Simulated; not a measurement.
# How long does CCSD(T) take for C5H6F2Se?

C5H6F2Se (SMILES FC(F)C1=CCC[Se]1) has 14 atoms, and is taken here as neutral and with spin multiplicity 1. A run at the CCSD(T)/def2-SVP level (160 basis functions) needed 44 s, on 4 threads of an Intel Xeon Platinum 8488C (Sapphire Rapids). Every run below took under a minute.

Neighbour distances: C–Se 1.91 to 1.98 Å, C–F 1.36 Å, C–C 1.34 to 1.53 Å, C–H 1.09 to 1.11 Å. Single points, computed with an electronic-structure code. Each one ran with 4 threads of an Intel Xeon Platinum 8488C (Sapphire Rapids).

| Method | Basis | Energy (hartree) | Correlation energy (hartree) | Wall time | Notes |
| --- | --- | --- | --- | --- | --- |
| MP2 | def2-TZVPP (349 functions) | −2793.27128 | −1.58348 | 12 s | 16 frozen orbitals |
| CCSD(T) | def2-SVP (160 functions) | −2792.28465 | −1.35845 | 44 s | 16 frozen orbitals |

No cost ratio is given, since the runs differ in settings.

Another geometry was used too. Neighbour distances: C–Se 1.90 to 1.98 Å, C–F 1.35 to 1.36 Å, C–C 1.33 to 1.53 Å, C–H 1.08 to 1.10 Å. Single point, computed with an electronic-structure code. Settings: def2-SVP (160 functions); no search from other starts. r²SCAN-D4 took 1.8 s on 4 threads of an Intel Xeon Platinum 8488C (Sapphire Rapids). Result: energy −2794.56722 hartree.

The CCSD(T)/def2-SVP run was launched with `dft run input.yaml --threads 4 --pin off --max-ram 7830MiB --events-out events.jsonl --progress --plain --runs-dir runs`.

Each time is the wall time of a single run on a shared host, where other jobs can slow it. The times of the program are those of a development build of December 2026. Unless noted, its times include a search for a lower state from other starts. Results belong to these settings; their convergence is not shown here.
